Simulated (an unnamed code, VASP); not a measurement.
# AgSi54 at 3 levels of theory: results, times and hardware

The system is a supercell of composition AgSi54 with a charge of +1 per cell. A run at the HSE06 level (55 atoms, 1×1×1 shifted k mesh) finished in 25 s in the unnamed code, on one NVIDIA H100 GPU and 4 threads of an AMD EPYC 7R13 (Zen 3).

Cell: 55 atoms, edges of 11.525 Å, angles of 60°, 19.68 Å³ per atom. Single points with forces, populations and analysis of states, run with the unnamed code. Settings: a 1×1×1 shifted k mesh; no spin polarisation; symmetry off. Each run used one NVIDIA H100 GPU and 4 threads of an AMD EPYC 7R13 (Zen 3).
- r²SCAN (plane waves to 500 eV with PAW): 13 s; gap 0.96 eV, largest force 0.108 eV/Å
- HSE06 (plane waves to 420 eV with PAW): 25 s; largest force 0.082 eV/Å

No ratio is drawn from the two times, since the runs differ in settings. At one k point in this cell, the results of HSE06 may be off.

Another structure of this composition: 55 atoms, edges of 11.604 Å, angles of 60°, 20.09 Å³ per atom. Single point with forces and stress, run with VASP 6.6.1. Settings: plane waves to 520 eV with PAW (Ag, Si); a 2×2×2 k mesh; no spin polarisation; PBE, with 4 MPI ranks on an Intel Xeon Platinum 8375C (Ice Lake). Result: largest force 0.010 eV/Å.

The HSE06 run was launched with `dft run in.yaml --threads 4 --pin off --max-ram 61750MiB --runs-dir r --events-out ev --progress --plain --backend cuda --devices 0, --max-vram 37GiB`.

Each time is the wall time of a single run on a host shared with other jobs, which makes it rough. Other jobs may have used the GPU too. The unnamed code was a development build of December 2026, and later builds may differ in speed. Gaps lie between the cell's highest filled and lowest empty level on the k mesh. The results hold for the settings shown, and need not be converged.
